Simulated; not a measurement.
# How long does CCSD(T) take for SiH4S2?

SiH4S2 (SMILES [SiH3]SS) has 7 atoms, and is taken here as neutral and with spin multiplicity 1. A run at the CCSD(T)/def2-TZVPP level (182 basis functions) took 29 s, on 2 threads of an Arm Neoverse V1. Every run below took under a minute.

Neighbour distances: S–S 2.06 Å, Si–S 2.14 Å, S–H 1.35 Å, Si–H 1.48 to 1.49 Å. Single points, computed with an electronic-structure code. Each one ran with 2 threads of an Arm Neoverse V1.

| Method | Basis | Energy (hartree) | Correlation energy (hartree) | HOMO–LUMO gap (eV) | Dipole (D) | Wall time | Notes |
| --- | --- | --- | --- | --- | --- | --- | --- |
| BLYP-D4 | def2-TZVPP (182 functions) | −1088.33475 | – | 3.91 | – | 2.0 s |  |
| revPBE-D4 | def2-TZVPP (182 functions) | −1088.14788 | – | 3.96 | – | 1.9 s |  |
| B97M-V | def2-TZVPP (182 functions) | −1088.05711 | – | 4.56 | – | 8.5 s |  |
| r²SCAN-D4 | def2-TZVPP (182 functions) | −1088.25335 | – | 4.37 | 1.17 | 5.0 s | also forces |
| HSE06-D4 | def2-TZVPP (182 functions) | −1087.91610 | – | 5.33 | – | 3.2 s |  |
| PBE0-D4 | def2-TZVPP (182 functions) | −1087.93803 | – | 6.11 | – | 2.8 s |  |
| r²SCAN0-D4 | def2-TZVPP (182 functions) | −1088.24118 | – | 6.38 | – | 5.0 s |  |
| B2PLYP | def2-TZVPP (182 functions) | −1087.95524 | – | – | – | 4.5 s | 15 frozen orbitals |
| MP2 | def2-QZVPP (330 functions) | −1086.93494 | −0.52352 | – | – | 14 s | 15 frozen orbitals |
| RPA@PBE | def2-TZVPP (182 functions) | −1087.19965 | −0.86689 | – | – | 4.0 s | 15 frozen orbitals |
| CCSD(T) | def2-TZVPP (182 functions) | −1086.93760 | −0.55810 | – | – | 29 s | 15 frozen orbitals |

At the same numerical settings on the same kind of machine, B2PLYP/def2-TZVPP took about 2.2 times as long as BLYP-D4/def2-TZVPP, RPA@PBE/def2-TZVPP about 2.0 times and CCSD(T)/def2-TZVPP about 14 times. No ratio to BLYP-D4/def2-TZVPP is drawn for r²SCAN-D4/def2-TZVPP or MP2/def2-QZVPP, since the runs differ in settings.

The CCSD(T)/def2-TZVPP run was launched with `dft run in.yaml --threads 2 --pin off --events-out ev --progress --plain --max-ram 4352MiB`.

Each time is the wall time of a single run on a shared host, where other jobs can slow it. The program was a development build of December 2026, and later builds may differ in speed. Unless noted, its times include a search for a lower state from other starts. Results belong to these settings; their convergence is not shown here.
